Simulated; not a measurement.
# C2H9NSi3 at 3 levels of theory: results, times and hardware

C2H9NSi3 (SMILES C#C[SiH2][SiH](N)[SiH3]) has 15 atoms, and is taken here as neutral and with spin multiplicity 1. A run at the CCSD(T)/def2-SVP level (141 basis functions) took 17 s, on 2 threads of an Intel Xeon Platinum 8375C (Ice Lake).

Neighbour distances include: Si–Si 2.34 to 2.35 Å, Si–N 1.74 Å, Si–C 1.84 Å, C–C 1.22 Å. Single points, computed with an electronic-structure code. Hardware for each run: 2 threads of an Intel Xeon Platinum 8375C (Ice Lake).
- MP2 (def2-TZVPP, 345 functions; 18 frozen orbitals): 12 s; energy −1003.16411 hartree, correlation energy −0.88818 hartree
- CCSD(T) (def2-SVP, 141 functions; 18 frozen orbitals): 17 s; energy −1002.63102 hartree, correlation energy −0.82228 hartree

No ratio is drawn from the two times, since the runs differ in settings.

Another geometry was used too. Neighbour distances include: Si–Si 2.31 to 2.32 Å, Si–N 1.73 Å, Si–C 1.85 Å, C–C 1.20 Å. Single point, computed with an electronic-structure code. Settings: def2-SVP (141 functions); no search from other starts. r²SCAN-D4 took 2.2 s on 2 threads of an Intel Xeon Platinum 8375C (Ice Lake). Result: energy −1004.26712 hartree, HOMO–LUMO gap 4.74 eV.

The CCSD(T)/def2-SVP run was launched with `dft run input.yaml --threads 2 --pin off --max-ram 5220MiB --events-out events.jsonl --progress --plain --runs-dir runs`.

Times are wall-clock times, each measured once on a host shared with other jobs, which makes it rough. The times of the program are those of a development build of December 2026. Unless noted, its times include a search for a lower state from other starts. Results belong to these settings; their convergence is not shown here.
